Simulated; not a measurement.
# Timings for C2H6F2OSi2: PBE, CCSD(T) and more

C2H6F2OSi2 (SMILES C=C[SiH2]O[SiH](F)F) has 13 atoms, and is taken here as neutral and with spin multiplicity 1. A run at the CCSD(T)/def2-TZVPP level (323 basis functions) needed 4.9 s, on one NVIDIA H100 GPU and 2 threads of an AMD EPYC 7R13 (Zen 3). Every run below took under ten seconds.

Neighbour distances include: Si–F 1.58 Å, Si–O 1.60 to 1.65 Å, Si–C 1.85 Å, C–C 1.33 Å. Single points, run with an electronic-structure code. Each one ran with one NVIDIA H100 GPU and 2 threads of an AMD EPYC 7R13 (Zen 3).

| Method | Basis | Energy (hartree) | Correlation energy (hartree) | HOMO–LUMO gap (eV) | Dipole (D) | Wall time | Notes |
| --- | --- | --- | --- | --- | --- | --- | --- |
| PBE-D4 | def2-TZVPP (323 functions) | −933.43391 | – | 5.37 | 1.34 | 2.0 s | also forces |
| r²SCAN-D4 | def2-TZVPP (323 functions) | −933.89850 | – | 5.80 | 1.35 | 2.6 s | also forces |
| B3LYP-D4 | def2-TZVPP (323 functions) | −934.17971 | – | 7.07 | 1.38 | 2.1 s | also forces |
| PBE0-D4 | def2-TZVPP (323 functions) | −933.50405 | – | 7.52 | – | 1.8 s |  |
| ωB97X-V | def2-TZVPP (323 functions) | −933.90574 | – | 12.11 | – | 2.5 s |  |
| B2PLYP | def2-TZVPP (323 functions) | −933.65543 | – | – | – | 2.7 s | 15 frozen orbitals |
| MP2 | def2-QZVPP (605 functions) | −932.68511 | −1.39111 | – | – | 3.3 s | 15 frozen orbitals |
| CCSD(T) | def2-TZVPP (323 functions) | −932.62940 | −1.37189 | – | – | 4.9 s | 15 frozen orbitals |

No ratio to PBE-D4/def2-TZVPP is drawn for the higher levels, because of different settings or a GPU on a shared host.

The CCSD(T)/def2-TZVPP run was launched with `dft run in.yaml --threads 2 --pin off --events-out ev --progress --plain --max-ram 22528MiB --backend cuda --devices 0, --max-vram 18GiB`.

Times are wall-clock times, each measured once on a host shared with other jobs, which makes it rough. Other jobs may have used the GPU too. The times of the program are those of a development build of December 2026. Unless noted, its times include a search for a lower state from other starts. The results hold for the settings shown, and need not be converged.
